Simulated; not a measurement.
# Timings for Ti23CdO48: r²SCAN and HSE06

The system is a supercell of composition Ti23CdO48 with a charge of −2 per cell. A run at the HSE06 level (72 atoms, 1×1×1 shifted k mesh) needed 15 s, on one NVIDIA GB200 GPU and 8 threads of an Arm Neoverse V2.

Cell: 72 atoms, edges of 9.183, 9.183 and 8.817 Å, angles of 90°, 10.33 Å³ per atom. Single points with forces, populations and analysis of states, run with an electronic-structure code. Settings: a 1×1×1 shifted k mesh; no spin polarisation; symmetry off. Hardware for each run: one NVIDIA GB200 GPU and 8 threads of an Arm Neoverse V2.
- r²SCAN (plane waves to 500 eV with PAW): 3.9 s; gap 2.50 eV, largest force 0.074 eV/Å
- HSE06 (plane waves to 420 eV with PAW): 15 s; gap 3.66 eV, largest force 0.494 eV/Å

No cost ratio is given, since the runs differ in settings.

Starting cell: 72 atoms, edges of 9.183, 9.183 and 8.817 Å, angles of 90°, 10.33 Å³ per atom. Its atoms' positions may differ from those above. Relaxation of the atoms, run with an electronic-structure code. Further output: populations and analysis of states. Settings: plane waves to 420 eV with PAW; a 1×1×1 shifted k mesh; no spin polarisation; symmetry off. HSE06 took 26 s on one NVIDIA GB200 GPU and 8 threads of an Arm Neoverse V2. Result: gap 3.69 eV.

The HSE06 (single point) run was launched with `dft run in.yaml --threads 8 --pin off --max-ram 118750MiB --runs-dir r --events-out ev --progress --plain --backend cuda --devices 0, --max-vram 170GiB`.

Each time is the wall time of a single run on a host shared with other jobs, which makes it rough. Other jobs may have used the GPU too. The program was a development build of December 2026, and later builds may differ in speed. Gaps lie between the cell's highest filled and lowest empty level on the k mesh. The 1×1×1 mesh is coarse, and a denser one would cost more. Results belong to these settings; their convergence is not shown here.
